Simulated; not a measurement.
# How long does CCSD(T) take for Be2Cl4?

Be2Cl4 has 6 atoms, and is taken here with a charge of −1 and with spin multiplicity 2. A run at the CCSD(T)/def2-SVPD level (132 basis functions) needed 50 s, on 4 threads of an Arm Neoverse V1, building on an earlier run.

Neighbour distances: Be–Cl 1.92 Å, Be–Be 2.31 Å. Single points, run with an electronic-structure code. Settings: unrestricted; no search from other starts; started from an earlier run. Each one ran with 4 threads of an Arm Neoverse V1.

| Method | Basis | Energy (hartree) | Correlation energy (hartree) | Wall time | Notes |
| --- | --- | --- | --- | --- | --- |
| PBE-D4 | def2-TZVPD (228 functions) | −1869.89752 | – | 4.2 s | also forces |
| revPBE-D4 | def2-TZVPD (228 functions) | −1870.37590 | – | 4.0 s |  |
| r²SCAN-D4 | def2-TZVPD (228 functions) | −1870.57606 | – | 11 s |  |
| B3LYP-D4 | def2-TZVPD (228 functions) | −1870.79404 | – | 8.0 s |  |
| PBE0-D4 | def2-TZVPD (228 functions) | −1870.05789 | – | 8.5 s |  |
| ωB97M-V | def2-TZVPD (228 functions) | −1870.59913 | – | 19 s |  |
| MP2 | def2-TZVPD (228 functions) | −1868.57377 | −0.88729 | 5.5 s | 20 frozen orbitals |
| CCSD(T) | def2-SVPD (132 functions) | −1867.75956 | −0.71344 | 50 s | 20 frozen orbitals |

No ratio to PBE-D4/def2-TZVPD is drawn for the higher levels, since the runs differ in settings.

The CCSD(T)/def2-SVPD run was launched with `dft run in.yaml --threads 4 --pin off --events-out ev --progress --plain --max-ram 4787MiB`.

Times are wall-clock times, each measured once on a host shared with other jobs, which makes it rough. The times of the program are those of a development build of December 2026. The results hold for the settings shown, and need not be converged.
